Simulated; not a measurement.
# What PBE and RPA@PBE cost for Ga8N8

Ga8N8 has 16 atoms, and is taken here as neutral and with spin multiplicity 1. A run at the RPA@PBE/def2-SVP level (368 basis functions) finished in 31 s, on one NVIDIA H100 GPU and 2 threads of an AMD EPYC 7R13 (Zen 3), building on an earlier run.

Neighbour distances: Ga–Ga 2.74 to 2.87 Å, Ga–N 1.75 to 1.99 Å. Single points, computed with an electronic-structure code. Settings: no search from other starts.

| Method | Basis | Energy (hartree) | Correlation energy (hartree) | HOMO–LUMO gap (eV) | Wall time | Hardware | Notes |
| --- | --- | --- | --- | --- | --- | --- | --- |
| PBE-D4 | def2-SVP (368 functions) | −15831.81382 | – | 0.02 | 20 s | 1 × NVIDIA H100 + 2 threads, AMD EPYC 7R13 (Zen 3) | started from an earlier run |
| r²SCAN-D4 | def2-TZVP (632 functions) | −15836.75824 | – | 0.03 | 14 s | 1 × NVIDIA H100 + 2 threads, AMD EPYC 7R13 (Zen 3) | density fitting; started from an earlier run |
| HF | STO-3G (184 functions) | −15637.13405 | – | 3.67 | 29 s | 2 threads, AMD EPYC 7R13 (Zen 3) |  |
| B3LYP-D4 | 6-31G (288 functions) | −15834.48163 | – | 0.48 | 20 s | 1 × NVIDIA H100 + 2 threads, AMD EPYC 7R13 (Zen 3) |  |
| PBE0-D4 | def2-SVP (368 functions) | −15832.02436 | – | 0.58 | 19 s | 1 × NVIDIA H100 + 2 threads, AMD EPYC 7R13 (Zen 3) | started from an earlier run |
| ωB97M-V | def2-TZVP (632 functions) | −15836.05674 | – | 2.70 | 31 s | 1 × NVIDIA H100 + 2 threads, AMD EPYC 7R13 (Zen 3) | density fitting; started from an earlier run |
| MP2 | def2-SVP (368 functions) | −15822.13984 | −3.10626 | – | 20 s | 1 × NVIDIA H100 + 2 threads, AMD EPYC 7R13 (Zen 3) | 80 frozen orbitals; started from an earlier run |
| RPA@PBE | def2-SVP (368 functions) | −15823.08387 | −4.41449 | – | 31 s | 1 × NVIDIA H100 + 2 threads, AMD EPYC 7R13 (Zen 3) | 80 frozen orbitals; started from an earlier run |

No ratio to PBE-D4/def2-SVP is drawn for the higher levels, because of different settings or a start from an earlier run. A busy host probably lengthened several of these runs.

The RPA@PBE/def2-SVP run was launched with `dft run in.yaml --threads 2 --pin off --events-out ev --progress --plain --max-ram 32768MiB --backend cuda --devices 0, --max-vram 18GiB`.

Each time is the wall time of a single run on a host shared with other jobs, which makes it rough. Other jobs may have used the GPU too. The times of the program are those of a development build of December 2026. The results hold for the settings shown, and need not be converged.
